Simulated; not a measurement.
# The cost of calculations on C2H6B2

C2H6B2 has 10 atoms, and is taken here with a charge of +1 and with spin multiplicity 2. A run at the ωB97X-V/aug-cc-pVTZ level (322 basis functions) took 48 s, on 2 threads of an Arm Neoverse V1.

Neighbour distances include: C–C 1.51 Å, B–C 1.48 to 1.82 Å, B–B 1.60 Å, C–H 1.08 to 1.18 Å. Single point, run with an electronic-structure code. Settings: aug-pcseg-2 (322 functions); unrestricted; scalar-relativistic. HF took 30 s on 2 threads of an Arm Neoverse V1. Result: energy −128.27034 hartree.

Another geometry was used too. Neighbour distances include: C–C 1.64 Å, B–C 1.38 to 1.72 Å, B–B 1.43 Å, C–H 0.95 to 1.30 Å. The geometry need not be a minimum. Single point, run with an electronic-structure code. Settings: aug-cc-pVTZ (322 functions); unrestricted. ωB97X-V took 48 s on 2 threads of an Arm Neoverse V1. Result: energy −128.97054 hartree.

The ωB97X-V/aug-cc-pVTZ run was launched with `dft run in.yaml --threads 2 --pin off --events-out ev --progress --plain --max-ram 4352MiB`.

Times are wall-clock times, each measured once on a host shared with other jobs, which makes it rough. The program was a development build of December 2026, and later builds may differ in speed. Unless noted, its times include a search for a lower state from other starts. The results hold for the settings shown, and need not be converged.
